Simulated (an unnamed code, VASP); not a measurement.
# KMgI3: PBEsol and r²SCAN

The system is a crystal of composition KMgI3. A relaxation of cell and atoms at the r²SCAN+rVV10 level (10 atoms, 4×4×4 k mesh) took 3.6 min in the unnamed code, on 4 threads of an Arm Neoverse V1.

Starting cell: 10 atoms, space group R3c, edges of 8.022 Å, angles of 60.5°, 36.88 Å³ per atom. Relaxation of cell and atoms, run with the unnamed code. Further output: fields on a grid. Settings: plane waves to 500 eV with PAW; a 4×4×4 k mesh; no spin polarisation. r²SCAN+rVV10 took 3.6 min on 4 threads of an Arm Neoverse V1. Result: relaxed volume 37.07 Å³/atom, gap 2.95 eV.

Starting cell: 10 atoms, space group R3c, edges of 8.472 Å, angles of 58.7°, 41.74 Å³ per atom. Relaxation of cell and atoms, computed with VASP 6.6.1. Settings: plane waves to 600 eV with PAW (I, K_sv, Mg); a 4×4×4 k mesh; no spin polarisation; PBEsol. Result: relaxed volume 36.85 Å³/atom, gap 2.30 eV.

The r²SCAN+rVV10 run was launched with `dft run input.yaml --threads 4 --pin off --max-ram 4608MiB --backend cpu --events-out ev --progress --plain --runs-dir out`.

Each time is the wall time of a single run on a host shared with other jobs, which makes it rough. The times of the unnamed code are those of a development build of December 2026. Gaps are read on the k mesh, which can miss the band edges. The results hold for the settings shown, and need not be converged.
